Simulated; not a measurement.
# What PBE and CCSD(T) cost for CH3BS

CH3BS has 6 atoms, and is taken here with a charge of +1 and with spin multiplicity 2. A run at the CCSD(T)/def2-TZVPP level (146 basis functions) took 18 s, on 2 threads of an Arm Neoverse V1. Every run below took under a minute.

Neighbour distances include: C–S 1.86 Å, B–S 1.74 Å, B–C 1.53 Å, C–H 1.09 Å. Single points, computed with an electronic-structure code. Settings: unrestricted. Hardware for each run: 2 threads of an Arm Neoverse V1.

| Method | Basis | Energy (hartree) | Correlation energy (hartree) | Wall time | Notes |
| --- | --- | --- | --- | --- | --- |
| PBE-D4 | def2-TZVPP (146 functions) | −462.34246 | – | 7.5 s |  |
| r²SCAN-D4 | def2-TZVPP (146 functions) | −462.53918 | – | 11 s |  |
| B3LYP-D4 | def2-TZVPP (146 functions) | −462.63411 | – | 4.0 s |  |
| PBE0-D4 | def2-TZVPP (146 functions) | −462.38505 | – | 3.6 s |  |
| ωB97M-V | def2-TZVPP (146 functions) | −462.54823 | – | 22 s |  |
| B2PLYP | def2-TZVPP (146 functions) | −462.41448 | – | 5.5 s | 7 frozen orbitals |
| MP2 | def2-QZVPP (274 functions) | −461.95543 | −0.41743 | 29 s | 7 frozen orbitals |
| CCSD(T) | def2-TZVPP (146 functions) | −461.97132 | −0.44738 | 18 s | 7 frozen orbitals |

No ratio to PBE-D4/def2-TZVPP is drawn for the higher levels, because of different settings or searches for a lower state.

The CCSD(T)/def2-TZVPP run was launched with `dft run in.yaml --threads 2 --pin off --events-out ev --progress --plain --max-ram 4352MiB`.

Each time is the wall time of a single run on a host shared with other jobs, which makes it rough. The times of the program are those of a development build of December 2026. Unless noted, its times include a search for a lower state from other starts. Results belong to these settings; their convergence is not shown here.
